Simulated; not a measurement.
# What PBE and CCSD(T) cost for MoO3

MoO3 has 4 atoms, and is taken here as neutral and with spin multiplicity 3, which need not be its ground state. A run at the CCSD(T)/def2-TZVPP level (149 basis functions) finished in 78 s, on 4 threads of an Intel Xeon Platinum 8375C (Ice Lake), building on an earlier run. Every run below took under five minutes.

Neighbour distances: Mo–O 1.68 to 1.90 Å, O–O 1.42 Å. Single points, run with an electronic-structure code. Settings: unrestricted; no search from other starts. Each run used 4 threads of an Intel Xeon Platinum 8375C (Ice Lake).

| Method | Basis | Energy (hartree) | Correlation energy (hartree) | Wall time | Notes |
| --- | --- | --- | --- | --- | --- |
| PBE-D4 | def2-TZVP (133 functions) | −293.75204 | – | 1.2 s | core potential; started from an earlier run |
| r²SCAN-D4 | def2-TZVP (133 functions) | −293.86318 | – | 2.6 s | core potential; started from an earlier run |
| HF | STO-3G (42 functions) | −4157.50771 | – | 0.50 s |  |
| CAM-B3LYP-D4 | def2-TZVP (133 functions) | −293.78915 | – | 3.9 s | core potential; started from an earlier run |
| HSE06-D4 | def2-TZVP (133 functions) | −293.65392 | – | 2.3 s | core potential; started from an earlier run |
| PBE0-D4 | def2-TZVP (133 functions) | −293.66341 | – | 2.1 s | core potential; started from an earlier run |
| PBE-QIDH | def2-TZVP (133 functions) | −293.52676 | – | 4.0 s | 3 frozen orbitals; core potential; started from an earlier run |
| MP2 | def2-TZVP (133 functions) | −293.22130 | −1.11848 | 1.7 s | 3 frozen orbitals; core potential; started from an earlier run |
| RPA@PBE | def2-TZVP (133 functions) | −293.67642 | −1.66655 | 2.4 s | 3 frozen orbitals; core potential; started from an earlier run |
| CCSD(T) | def2-TZVPP (149 functions) | −293.36307 | −1.25267 | 78 s | 3 frozen orbitals; core potential; started from an earlier run |

No ratio to PBE-D4/def2-TZVP is drawn for the higher levels, because of different settings or a start from an earlier run. ⟨S²⟩ of the unrestricted determinant reaches 3.01, against 2.00 for a pure spin state. The T1 diagnostic reaches 0.055, so coupled cluster is less dependable here than usual.

The CCSD(T)/def2-TZVPP run was launched with `dft run in.yaml --threads 4 --pin off --events-out ev --progress --plain --max-ram 3916MiB`.

Times are wall-clock times, each measured once on a shared host, where other jobs can slow it. The program was a development build of December 2026, and later builds may differ in speed. The results hold for the settings shown, and need not be converged.
